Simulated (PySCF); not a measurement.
# Timings for C3H3CeO2: revPBE and M06-L

C3H3CeO2 has 9 atoms, and is taken here with a charge of +2 and with spin multiplicity 1. A run at the M06-L level (118 basis functions) needed 10 s in PySCF, on 2 threads of an Arm Neoverse V2, building on an earlier run. Every run below took under a minute.

Neighbour distances include: Ce–O 2.15 Å, Ce–C 3.24 Å, C–O 1.30 Å, C–C 1.39 Å. Single points with forces, computed with PySCF 2.14.0. Settings: Ce lcecp-1-SVP with ECP47, O def2-SVP, C def2-SVP, H def2-SVP (118 functions); density fitting; one f electron in the core, outside the multiplicity; started from an earlier run. Hardware for each run: 2 threads of an Arm Neoverse V2.

| Method | Energy (hartree) | HOMO–LUMO gap (eV) | Wall time |
| --- | --- | --- | --- |
| revPBE | −298.03928 | 2.65 | 7.0 s |
| M06-L | −298.03990 | 3.01 | 10 s |

No ratio is drawn from the two times, because of a start from an earlier run.

The M06-L run was launched with `OMP_NUM_THREADS=2 python run.py`.

Times are wall-clock times, each measured once on a host shared with other jobs, which makes it rough. Results belong to these settings; their convergence is not shown here.
